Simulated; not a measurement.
How long does BCCD take for C3H5F3?

C3H5F3 (SMILES FCCC(F)F) has 11 atoms, and is taken here as neutral and with spin multiplicity 1. A run at the BCCD/3-21G level (64 basis functions) took 26 s, on 1 thread of an Intel Xeon Platinum 8375C (Ice Lake). Every run below took under five minutes.

Neighbour distances: C–F 1.36 to 1.39 Å, C–C 1.51 Å, C–H 1.09 Å. Single points with forces, run with an electronic-structure code. Each run used 1 thread of an Intel Xeon Platinum 8375C (Ice Lake).

Method    Basis                     Energy (hartree)  Correlation energy (hartree)  HOMO–LUMO gap (eV)  Dipole (D)  Wall time  Notes
HF        3-21G (64 functions)      −412.57850        –                             20.32               2.17        1.8 s
B3LYP     6-31G* (100 functions)    −416.84108        –                             11.18               1.66        17 s
PBE0      def2-SVP (109 functions)  −416.11422        –                             11.20               1.80        13 s
BCCD      3-21G (64 functions)      −413.22265        −0.64415                      –                   –           26 s       6 frozen orbitals
CCSDT(Q)  STO-3G (35 functions)     −409.72517        −0.25846                      –                   –           4.3 min    6 frozen orbitals; scalar-relativistic

With matching settings and hardware, BCCD/3-21G took about 14 times as long as HF/3-21G. No ratio to HF/3-21G is drawn for B3LYP/6-31G*, PBE0/def2-SVP or CCSDT(Q)/STO-3G, since the runs differ in settings.

The BCCD/3-21G run was launched with:
    dft run run.yaml --threads 1 --pin off --max-ram 2610MiB --events-out events.jsonl --progress --plain --runs-dir runs

Each time is the wall time of a single run on a host shared with other jobs, which makes it rough. The times of the program are those of a development build of December 2026. Unless noted, its times include a search for a lower state from other starts. The results hold for the settings shown, and need not be converged.
